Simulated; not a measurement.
Timings for C3HSi: PBE, CCSD(T) and more

C3HSi has 5 atoms, and is taken here as neutral and with spin multiplicity 2. A run at the CCSD(T)/def2-TZVPP level (149 basis functions) needed 54 s, on 2 threads of an AMD EPYC 7R43 (Zen 3).

Neighbour distances: Si–C 1.96 Å, C–C 1.34 to 1.50 Å, Si–H 1.52 Å. Single points, computed with an electronic-structure code. Settings: def2-TZVPP (149 functions); unrestricted. Hardware for each run: 2 threads of an AMD EPYC 7R43 (Zen 3).

Method     Energy (hartree)  Correlation energy (hartree)  Wall time  Notes
PBE-D4     −403.90929        –                             2.7 s
r²SCAN-D4  −404.10070        –                             5.5 s
B3LYP-D4   −404.22006        –                             3.3 s
PBE0-D4    −403.93353        –                             2.7 s
ωB97M-V    −404.14200        –                             9.0 s
CCSD(T)    −403.48747        −0.57143                      54 s       8 frozen orbitals

No ratio to PBE-D4 is drawn for the higher levels, because of different settings or searches for a lower state.

The CCSD(T) run was launched with:
    dft run in.yaml --threads 2 --pin off --events-out ev --progress --plain --max-ram 4352MiB

Times are wall-clock times, each measured once on a host shared with other jobs, which makes it rough. The times of the program are those of a development build of December 2026. Unless noted, its times include a search for a lower state from other starts. The results hold for the settings shown, and need not be converged.
